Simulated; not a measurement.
Timings for B2SiH5F: HF and r²SCAN

B2SiH5F (SMILES BB=[SiH2].F) has 9 atoms, and is taken here as neutral and with spin multiplicity 1. A run at the r²SCAN-D4/def2-SVP level (85 basis functions) needed 1.3 s, on 2 threads of an Arm Neoverse V1. Every run below took under ten seconds.

Neighbour distances include: B–Si 1.85 Å, B–B 1.54 Å, Si–H 1.47 Å, F–H 0.99 Å. No bond of normal length joins B2SiH4 and HF, which come within 1.92 Å. Single points, computed with an electronic-structure code. Each run used 2 threads of an Arm Neoverse V1.

Method     Basis                    Energy (hartree)  Wall time  Notes
r²SCAN-D4  def2-SVP (85 functions)  −441.58389        1.3 s      no search from other starts
HF         STO-3G (29 functions)    −435.06877        0.12 s

No ratio is drawn from the two times, since the runs differ in settings.

The r²SCAN-D4/def2-SVP run was launched with:
    dft run input.yaml --threads 2 --pin off --max-ram 4350MiB --events-out events.jsonl --progress --plain --runs-dir runs

Times are wall-clock times, each measured once on a host shared with other jobs, which makes it rough. The times of the program are those of a development build of December 2026. Unless noted, its times include a search for a lower state from other starts. The results hold for the settings shown, and need not be converged.
